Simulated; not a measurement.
# CuSi3HF at 3 levels of theory: results, times and hardware

CuSi3HF has 6 atoms, and is taken here as neutral and with spin multiplicity 2. A run at the CCSD(T)/def2-SVP level (104 basis functions) finished in 45 s, on 2 threads of an Intel Xeon Platinum 8375C (Ice Lake). Every run below took under five minutes.

Neighbour distances: Cu–Si 2.28 to 2.30 Å, Si–Si 2.27 to 2.45 Å, Si–F 1.64 Å, Si–H 1.50 Å. Single points, run with an electronic-structure code. Settings: unrestricted. Each one ran with 2 threads of an Intel Xeon Platinum 8375C (Ice Lake).

| Method | Basis | Energy (hartree) | Correlation energy (hartree) | Dipole (D) | Wall time | Notes |
| --- | --- | --- | --- | --- | --- | --- |
| PBE0 | def2-TZVPD (226 functions) | −2608.81788 | – | 3.58 | 28 s | also forces |
| MP2 | def2-TZVPP (235 functions) | −2607.23265 | −1.45626 | – | 67 s | 21 frozen orbitals |
| CCSD(T) | def2-SVP (104 functions) | −2605.98810 | −0.87986 | – | 45 s | 21 frozen orbitals |

No ratio to PBE0/def2-TZVPD is drawn for MP2/def2-TZVPP or CCSD(T)/def2-SVP, since the runs differ in settings.

The CCSD(T)/def2-SVP run was launched with `dft run input.yaml --threads 2 --pin off --max-ram 4350MiB --events-out events.jsonl --progress --plain --runs-dir runs`.

Times are wall-clock times, each measured once on a host shared with other jobs, which makes it rough. The times of the program are those of a development build of December 2026. Unless noted, its times include a search for a lower state from other starts. The results hold for the settings shown, and need not be converged.
